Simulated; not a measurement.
AgSi17N24: results and run times by method

The system is a supercell of composition AgSi17N24 with a charge of −3 per cell. A run at the HSE06 level (42 atoms, 1×1×1 shifted k mesh) needed 43 s, on 7 threads of an Arm Neoverse V2. Every run below took under a minute.

Starting cell: 42 atoms, edges of 7.625, 7.625 and 8.731 Å, angles of 90°, 90° and 120°, 10.47 Å³ per atom. Relaxation of the atoms, run with an electronic-structure code. Further output: populations. Settings: plane waves to 420 eV with PAW; a 1×1×1 shifted k mesh; no spin polarisation; symmetry off. PBEsol took 21 s on 7 threads of an Arm Neoverse V2. Result: gap 3.33 eV.

Cell: 42 atoms, edges of 7.625, 7.625 and 8.731 Å, angles of 90°, 90° and 120°, 10.47 Å³ per atom. Its atoms' positions may differ from those above. Single point with forces, populations and analysis of states, computed with an electronic-structure code. Settings: plane waves to 420 eV with PAW; a 1×1×1 shifted k mesh; no spin polarisation; symmetry off. HSE06 took 43 s on 7 threads of an Arm Neoverse V2. Result: gap 4.76 eV, largest force 0.566 eV/Å.

The forces show that the atoms are well away from equilibrium.

The HSE06 run was launched with:
    dft run in.yaml --threads 7 --pin off --max-ram 13300MiB --runs-dir r --events-out ev --progress --plain

Each time is the wall time of a single run on a shared host, where other jobs can slow it. The times of the program are those of a development build of December 2026. Gaps lie between the cell's highest filled and lowest empty level on the k mesh. The 1×1×1 mesh is coarse, and a denser one would cost more. The results hold for the settings shown, and need not be converged.
